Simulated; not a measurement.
How long does r²SCAN take for Ta2PdS4?

The system is a crystal of composition Ta2PdS4. A run at the r²SCAN level (14 atoms, 4×10×6 k mesh) finished in 6.6 min, on 1 thread of an Arm Neoverse N1.

Cell: 14 atoms, space group Pmma, edges of 12.644, 3.361 and 5.848 Å, angles of 90°, 17.75 Å³ per atom. Single points with forces and stress, computed with an electronic-structure code. Settings: no spin polarisation.

Method  Basis        k mesh  Gap (eV)  Pressure (GPa)  Largest force (eV/Å)  Wall time  Hardware
PBE     PAW, 420 eV  2×6×4   none      0.1             0.055                 15 s       4 threads, Arm Neoverse N1
r²SCAN  PAW, 500 eV  4×10×6  none      −1.7            0.177                 6.6 min    1 thread, Arm Neoverse N1

No ratio is drawn from the two times, since the runs differ in hardware and settings.

The r²SCAN run was launched with:
    dft run input.yaml --threads 1 --pin off --max-ram 2560MiB --backend cpu --events-out ev --progress --plain --runs-dir out

Each time is the wall time of a single run on a host shared with other jobs, which makes it rough. The program was a development build of December 2026, and later builds may differ in speed. The results hold for the settings shown, and need not be converged.
